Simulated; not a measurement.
# Timings for Mg3Cu: PBE and r²SCAN

The system is a crystal of composition Mg3Cu. A run at the r²SCAN level (4 atoms, 14×8×8 k mesh) needed 6.9 min, on 1 thread of an Intel Xeon Platinum 8259CL (Cascade Lake). Every run below took under ten minutes.

Cell: 4 atoms, space group Pmm2, edges of 3.056, 4.758 and 5.187 Å, angles of 90°, 18.86 Å³ per atom. Single points with forces and stress, run with an electronic-structure code. Settings: no spin polarisation.

| Method | Basis | k mesh | Gap (eV) | Pressure (GPa) | Largest force (eV/Å) | Wall time | Hardware | Notes |
| --- | --- | --- | --- | --- | --- | --- | --- | --- |
| PBE | PAW, 420 eV | 6×4×4 | none | 0.4 | 0.075 | 10 s | 1 thread, Arm Neoverse N1 |  |
| r²SCAN | PAW, 500 eV | 14×8×8 | none | −0.7 | 0.078 | 6.9 min | 1 thread, Intel Xeon Platinum 8259CL (Cascade Lake) | also analysis of states |

No cost ratio is given, since the runs differ in hardware and settings.

The r²SCAN run was launched with `dft run input.yaml --threads 1 --pin off --max-ram 3072MiB --backend cpu --events-out ev --progress --plain --runs-dir out`.

Times are wall-clock times, each measured once on a shared host, where other jobs can slow it. The program was a development build of December 2026, and later builds may differ in speed. The results hold for the settings shown, and need not be converged.
